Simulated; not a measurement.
# How long does r²SCAN take for C4H3N3S2?

C4H3N3S2 (SMILES CSc1nnsc1C#N) has 12 atoms, and is taken here as neutral and with spin multiplicity 1. A run at the r²SCAN-D4/def2-SVP level (149 basis functions) needed 1.7 s, on 4 threads of an Arm Neoverse V2.

Neighbour distances include: N–S 1.64 Å, C–S 1.73 to 1.82 Å, N–N 1.26 Å, C–N 1.15 to 1.34 Å. Single points, run with an electronic-structure code. Hardware for each run: 4 threads of an Arm Neoverse V2.
- r²SCAN-D4 (def2-SVP, 149 functions; no search from other starts): 1.7 s; energy −1114.08862 hartree
- HF (STO-3G, 56 functions): 0.22 s; energy −1098.88148 hartree

No cost ratio is given, since the runs differ in settings.

The r²SCAN-D4/def2-SVP run was launched with `dft run input.yaml --threads 4 --pin off --max-ram 7830MiB --events-out events.jsonl --progress --plain --runs-dir runs`.

Each time is the wall time of a single run on a host shared with other jobs, which makes it rough. The times of the program are those of a development build of December 2026. Unless noted, its times include a search for a lower state from other starts. The results hold for the settings shown, and need not be converged.
